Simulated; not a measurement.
SiAs: results and run times by method

SiAs has 2 atoms, and is taken here as neutral and with spin multiplicity 2. A run at the CCSD(T)/def2-QZVPP level (159 basis functions) finished in 3.7 min, on 1 thread of an Arm Neoverse V1.

Neighbour distances: Si–As 2.45 Å. Single points, computed with an electronic-structure code.

Method          Basis                       Energy (hartree)  Correlation energy (hartree)  Dipole (D)  Wall time  Hardware                         Notes
PBE             cc-pVDZ (45 functions)      −2524.77892       –                             –           7.5 s      1 thread, Arm Neoverse V1        unrestricted
B97M-V          cc-pVDZ (45 functions)      −2524.76202       –                             –           27 s       1 thread, Arm Neoverse V1        unrestricted
r²SCAN          cc-pVDZ (45 functions)      −2525.21526       –                             0.88        22 s       1 thread, Arm Neoverse V1        unrestricted; also forces
HF              cc-pVDZ (45 functions)      −2523.05179       –                             –           4.9 s      1 thread, Arm Neoverse V1        unrestricted
B3LYP           cc-pVDZ (45 functions)      −2525.31733       –                             –           3.6 s      1 thread, Arm Neoverse V1        unrestricted
CAM-B3LYP       cc-pVDZ (45 functions)      −2525.37218       –                             –           6.5 s      1 thread, Arm Neoverse V1        unrestricted
ωB97M-V         cc-pVDZ (45 functions)      −2525.11201       –                             1.34        18 s       1 thread, Arm Neoverse V1        unrestricted; also forces
B2PLYP          cc-pVDZ (45 functions)      −2524.70975       –                             –           6.0 s      1 thread, Arm Neoverse V1        19 frozen orbitals; unrestricted
MP2             6-31G (42 functions)        −2522.75839       −0.05787                      –           5.5 s      1 thread, Intel Xeon at 2.8 GHz  19 frozen orbitals; unrestricted; also forces
RPA@PBE         cc-pVDZ (45 functions)      −2523.31353       −0.31279                      –           12 s       1 thread, Arm Neoverse V1        19 frozen orbitals; unrestricted
SC-NEVPT2(3,4)  6-31G* (54 functions)       −2522.91558       –                             –           8.0 s      1 thread, Intel Xeon at 2.8 GHz  frozen core; restricted open-shell
CCSD(T)         cc-pVDZ (45 functions)      −2523.23375       −0.21024                      –           15 s       1 thread, Arm Neoverse V1        19 frozen orbitals; restricted open-shell; also forces
CCSD(T)         def2-QZVPP (159 functions)  −2523.37288       −0.26292                      –           3.7 min    1 thread, Arm Neoverse V1        19 frozen orbitals; restricted open-shell
CCSDT(Q)        cc-pVDZ (45 functions)      −2523.23680       −0.21328                      –           22 s       1 thread, Arm Neoverse V1        19 frozen orbitals; restricted open-shell

No ratio to PBE/cc-pVDZ is drawn for the higher levels, because of different hardware or settings or searches for a lower state. ⟨S²⟩ of the unrestricted determinant reaches 1.56, against 0.75 for a pure spin state. CCSDT(Q)/cc-pVDZ lies 3.05 millihartree below CCSD(T)/cc-pVDZ. The T1 diagnostic reaches 0.047, so coupled cluster is less dependable here than usual.

Another geometry was used too. Neighbour distances: Si–As 2.10 Å. Single points, run with an electronic-structure code. Settings: unrestricted.

Method   Basis                        Energy (hartree)  Correlation energy (hartree)  Dipole (D)  Wall time  Hardware                                            Notes
PBE      aug-cc-pVDZ (63 functions)   −2524.79113       –                             –           8.0 s      1 thread, AMD EPYC 7R13 (Zen 3)
r²SCAN   aug-cc-pVTZ (109 functions)  −2525.31078       –                             0.95        5.5 s      1 × NVIDIA H100 + 2 threads, AMD EPYC 7R13 (Zen 3)  also forces
PBE0     aug-cc-pVTZ (109 functions)  −2524.95467       –                             0.44        3.7 s      1 × NVIDIA H100 + 2 threads, AMD EPYC 7R13 (Zen 3)  also forces
B2PLYP   aug-cc-pVTZ (109 functions)  −2524.82058       –                             –           8.0 s      1 × NVIDIA H100 + 2 threads, AMD EPYC 7R13 (Zen 3)  19 frozen orbitals
RPA@PBE  aug-cc-pVTZ (109 functions)  −2523.47807       −0.38979                      –           11 s       1 × NVIDIA H100 + 2 threads, AMD EPYC 7R13 (Zen 3)  19 frozen orbitals

No ratio to PBE/aug-cc-pVDZ is drawn for the higher levels, since the runs differ in hardware and settings.

The CCSD(T)/def2-QZVPP run was launched with:
    dft run in.yaml --threads 1 --pin off --events-out ev --progress --plain --max-ram 2393MiB

Times are wall-clock times, each measured once on a host shared with other jobs, which makes it rough. Other jobs may have used the GPU too. The times of the program are those of a development build of December 2026. Unless noted, its times include a search for a lower state from other starts. Results belong to these settings; their convergence is not shown here.
